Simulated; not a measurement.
# C2H3SbSi: results and run times by method

C2H3SbSi (SMILES C[C]1=[Si]=[Sb]1) has 7 atoms, and is taken here as neutral and with spin multiplicity 1. A run at the CCSD(T)/def2-SVP level (87 basis functions) took 11 s, on 1 thread of an Intel Xeon Platinum 8259CL (Cascade Lake).

Neighbour distances include: Si–Sb 2.57 Å, C–Sb 2.06 Å, Si–C 1.82 Å, C–C 1.49 Å. Single points, run with an electronic-structure code. Settings: core potential. Hardware for each run: 1 thread of an Intel Xeon Platinum 8259CL (Cascade Lake).
- PBE0 (def2-TZVPD, 200 functions; also forces): 13 s; energy −607.53232 hartree, HOMO–LUMO gap 3.14 eV, dipole 1.38 D
- MP2 (def2-TZVPP, 196 functions; 11 frozen orbitals): 13 s; energy −606.42533 hartree, correlation energy −0.78264 hartree
- CCSD(T) (def2-SVP, 87 functions; 11 frozen orbitals): 11 s; energy −605.97668 hartree, correlation energy −0.52825 hartree

No ratio to PBE0/def2-TZVPD is drawn for MP2/def2-TZVPP or CCSD(T)/def2-SVP, since the runs differ in settings.

Another geometry was used too. Neighbour distances include: Si–Sb 2.62 Å, C–Sb 2.04 Å, Si–C 1.82 Å, C–C 1.48 Å. Single point, run with an electronic-structure code. Settings: def2-SVP (87 functions); no search from other starts; core potential. r²SCAN-D4 took 2.5 s on 1 thread of an Intel Xeon Platinum 8259CL (Cascade Lake). Result: energy −607.56839 hartree, HOMO–LUMO gap 1.76 eV.

The CCSD(T)/def2-SVP run was launched with `dft run input.yaml --threads 1 --pin off --max-ram 2610MiB --events-out events.jsonl --progress --plain --runs-dir runs`.

Each time is the wall time of a single run on a host shared with other jobs, which makes it rough. The times of the program are those of a development build of December 2026. Unless noted, its times include a search for a lower state from other starts. The results hold for the settings shown, and need not be converged.
